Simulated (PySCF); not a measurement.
The cost of calculations on C4H12Si2

C4H12Si2 (SMILES C[SiH2][SiH2]C1CC1) has 18 atoms, and is taken here as neutral and with spin multiplicity 1. An NMR calculation at the PBE0/pcSseg-1 level (176 basis functions) took 28 s in PySCF, on 1 thread of an Intel Xeon Platinum 8259CL (Cascade Lake). Every run below took under a minute.

Neighbour distances include: Si–Si 2.32 Å, Si–C 1.89 to 1.90 Å, C–C 1.49 to 1.50 Å, Si–H 1.47 Å. NMR calculations, run with PySCF 2.14.0 (with in-house routines). Settings: pcSseg-1 (176 functions); density fitting. Hardware for each run: 1 thread of an Intel Xeon Platinum 8259CL (Cascade Lake).

Method     Mean C shielding (ppm)  Mean H shielding (ppm)  HOMO–LUMO gap (eV)  Wall time  Notes
CAM-B3LYP  188.0                   30.36                   10.43               34 s
PBE0       189.3                   30.25                   8.09                28 s       also field gradients

No cost ratio is given, since the runs differ in settings.

Times are wall-clock times, each measured once on a host shared with other jobs, which makes it rough. The results hold for the settings shown, and need not be converged.
